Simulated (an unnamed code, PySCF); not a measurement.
# C3H7BGe: results and run times by method

C3H7BGe (SMILES B[CH2][GeH2][C]#C) has 12 atoms, and is taken here as neutral and with spin multiplicity 1.

Neighbour distances include: Ge–C 1.90 to 1.99 Å, C–C 1.20 Å, B–C 1.55 Å, Ge–H 1.50 to 1.51 Å. Single points, computed with the unnamed code. Each one ran with 2 threads of an Intel Xeon Platinum 8488C (Sapphire Rapids).
- r²SCAN-D4 (def2-SVP, 123 functions; no search from other starts): 2.0 s; energy −2219.82030 hartree
- HF (STO-3G, 45 functions): 0.36 s; energy −2192.36007 hartree

No cost ratio is given, since the runs differ in settings.

Another geometry was used too. Neighbour distances include: Ge–C 1.90 to 1.99 Å, C–C 1.20 Å, B–C 1.55 Å, Ge–H 1.50 Å. NMR calculation with field gradients, run with PySCF 2.14.0 (with in-house routines). Settings: pcSseg-1 (144 functions); density fitting; PBE0. Result: mean C shielding 113.8 ppm, mean H shielding 27.34 ppm, HOMO–LUMO gap 6.64 eV.

The r²SCAN-D4/def2-SVP run was launched with `dft run input.yaml --threads 2 --pin off --max-ram 4350MiB --events-out events.jsonl --progress --plain --runs-dir runs`.

Each time is the wall time of a single run on a host shared with other jobs, which makes it rough. The times of the unnamed code are those of a development build of December 2026. Unless noted, its times include a search for a lower state from other starts. Results belong to these settings; their convergence is not shown here.
